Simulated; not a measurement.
# Timings for Zn4SO3: PBE, r²SCAN and more

The system is a crystal of composition Zn4SO3. A run at the r²SCAN level (8 atoms, 12×12×4 k mesh) took 84 s, on 4 threads of an Intel Xeon Platinum 8259CL (Cascade Lake). Every run below took under five minutes.

Cell: 8 atoms, space group P3m1, edges of 3.424, 3.424 and 11.101 Å, angles of 90°, 90° and 120°, 14.09 Å³ per atom. Single points with forces and stress, computed with an electronic-structure code. Settings: no spin polarisation. Each one ran with 4 threads of an Intel Xeon Platinum 8259CL (Cascade Lake).
- PBE (plane waves to 420 eV with PAW; 6×6×2 mesh): 1.7 s; no gap, pressure 0.0 GPa, largest force 0.013 eV/Å
- PBEsol (plane waves to 420 eV with PAW; 12×12×4 mesh; also bands on a path, DOS, Bader charges and populations): 58 s; no gap, pressure −5.1 GPa, largest force 0.081 eV/Å
- r²SCAN (plane waves to 500 eV with PAW; 12×12×4 mesh; also bands on a path, DOS, Bader charges and populations): 84 s; no gap, pressure −4.5 GPa, largest force 0.128 eV/Å

No ratio to PBE is drawn for r²SCAN, since the runs differ in settings.

The r²SCAN run was launched with `dft run input.yaml --threads 4 --pin off --max-ram 8192MiB --backend cpu --events-out ev --progress --plain --runs-dir out`.

Times are wall-clock times, each measured once on a shared host, where other jobs can slow it. The times of the program are those of a development build of December 2026. The results hold for the settings shown, and need not be converged.
